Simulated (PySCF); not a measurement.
# What BP86 and PBE0 cost for C4H13NOSi

C4H13NOSi (SMILES CO[SiH](C)N(C)C) has 20 atoms, and is taken here as neutral and with spin multiplicity 1. An NMR calculation at the PBE0/pcSseg-1 level (191 basis functions) needed 44 s in PySCF, on 1 thread of an Intel Xeon at 2.7 GHz. Every run below took under a minute.

Neighbour distances include: Si–O 1.63 Å, Si–N 1.71 Å, Si–C 1.90 Å, C–O 1.39 Å. NMR calculations, run with PySCF 2.14.0 (with in-house routines). Settings: density fitting.
- BP86 (cc-pVDZ, 167 functions; also field gradients): 37 s on 1 thread of an Arm Neoverse V1; mean C shielding 163.7 ppm, mean H shielding 29.21 ppm, HOMO–LUMO gap 5.51 eV
- PBE0 (pcSseg-1, 191 functions): 44 s on 1 thread of an Intel Xeon at 2.7 GHz; mean C shielding 155.7 ppm, mean H shielding 29.26 ppm, HOMO–LUMO gap 7.52 eV

No cost ratio is given, since the runs differ in hardware and settings.

Each time is the wall time of a single run on a shared host, where other jobs can slow it. The results hold for the settings shown, and need not be converged.
